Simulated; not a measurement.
# Timings for C3H7FSSi: r²SCAN and B3LYP

C3H7FSSi has 13 atoms, and is taken here as neutral and with spin multiplicity 1. A geometry optimisation at the B3LYP-D4/def2-SVP level (127 basis functions) took 80 s, on 2 threads of an Arm Neoverse V2.

Neighbour distances at the start include: Si–S 2.14 Å, Si–C 1.86 Å, C–F 1.33 Å, C–C 1.35 to 1.43 Å. Geometry optimisations, run with an electronic-structure code.
- r²SCAN-D4 (6-31G*, 112 functions): 77 s on 2 threads of an Intel Xeon Platinum 8259CL (Cascade Lake); energy −905.86070 hartree, dipole 2.47 D
- B3LYP-D4 (def2-SVP, 127 functions): 80 s on 2 threads of an Arm Neoverse V2; energy −905.74680 hartree, dipole 2.00 D

No ratio is drawn from the two times, since the runs differ in hardware and settings.

The B3LYP-D4/def2-SVP run was launched with `dft run input.yaml --threads 2 --pin off --max-ram 3072MiB --backend cpu --events-out ev --progress --plain --runs-dir out`.

Times are wall-clock times, each measured once on a host shared with other jobs, which makes it rough. The program was a development build of December 2026, and later builds may differ in speed. Unless noted, its times include a search for a lower state from other starts. Results belong to these settings; their convergence is not shown here.
